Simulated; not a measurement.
# Timings for Sn36Se35: PBE, HSE06 and more

The system is a supercell of composition Sn36Se35 with a charge of +1 per cell. A run at the HSE06 level (71 atoms, 1×1×1 shifted k mesh) took 2.9 min, on one NVIDIA H100 GPU and 4 threads of an AMD EPYC 7R13 (Zen 3), building on an earlier run. Every run below took under five minutes.

Cell: 71 atoms, edges of 11.812, 12.624 and 13.676 Å, angles of 90°, 28.72 Å³ per atom. Single points with forces, computed with an electronic-structure code. Settings: spin-polarised; total moment held. Each one ran with one NVIDIA H100 GPU and 4 threads of an AMD EPYC 7R13 (Zen 3).

| Method | Basis | k mesh | Gap (eV) | Largest force (eV/Å) | Net moment (μB) | Wall time | Notes |
| --- | --- | --- | --- | --- | --- | --- | --- |
| PBE | PAW (an earlier set), 420 eV | 2×2×2 shifted | 0.11 | 0.114 | 1.00 | 56 s | started from an earlier run; also populations, field gradients and analysis of states |
| r²SCAN | PAW (an earlier set), 500 eV | 1×1×1 shifted | 0.27 | 0.253 | 1.00 | 8.5 s |  |
| HSE06 | PAW (an earlier set), 420 eV | 1×1×1 shifted | – | 0.248 | – | 2.9 min | started from an earlier run; also populations, field gradients and analysis of states |

No ratio to PBE is drawn for r²SCAN or HSE06, since the runs differ in settings. At one k point in this cell, the results of HSE06 may be off.

Each time is the wall time of a single run on a host shared with other jobs, which makes it rough. Other jobs may have used the GPU too. The times of the program are those of a development build of December 2026. With spin, its times can include a search for a lower state. Gaps lie between the cell's highest filled and lowest empty level on the k mesh. Results belong to these settings; their convergence is not shown here.
